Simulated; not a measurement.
# Timings for Cr3C2: PBE and r²SCAN

The system is a crystal of composition Cr3C2. A run at the r²SCAN level (10 atoms, 14×14×6 k mesh) took 2.2 min, on 4 threads of an Intel Xeon Platinum 8259CL (Cascade Lake).

Cell: 10 atoms, space group Cmcm, edges of 4.813, 4.813 and 6.900 Å, angles of 90°, 90° and 146°, 8.94 Å³ per atom. Single points with forces, stress, bands on a path, DOS, Bader charges, populations and fields on a grid, run with an electronic-structure code. Settings: a 14×14×6 k mesh; no spin polarisation. Hardware for each run: 4 threads of an Intel Xeon Platinum 8259CL (Cascade Lake).

| Method | Basis | Gap (eV) | Pressure (GPa) | Largest force (eV/Å) | Wall time |
| --- | --- | --- | --- | --- | --- |
| PBE | PAW, 420 eV | none | 0.0 | 0.001 | 90 s |
| r²SCAN | PAW, 500 eV | none | −4.9 | 0.206 | 2.2 min |

No ratio is drawn from the two times, since the runs differ in settings.

The r²SCAN run was launched with `dft run input.yaml --threads 4 --pin off --max-ram 8192MiB --backend cpu --events-out ev --progress --plain --runs-dir out`.

Times are wall-clock times, each measured once on a host shared with other jobs, which makes it rough. The times of the program are those of a development build of December 2026. The results hold for the settings shown, and need not be converged.
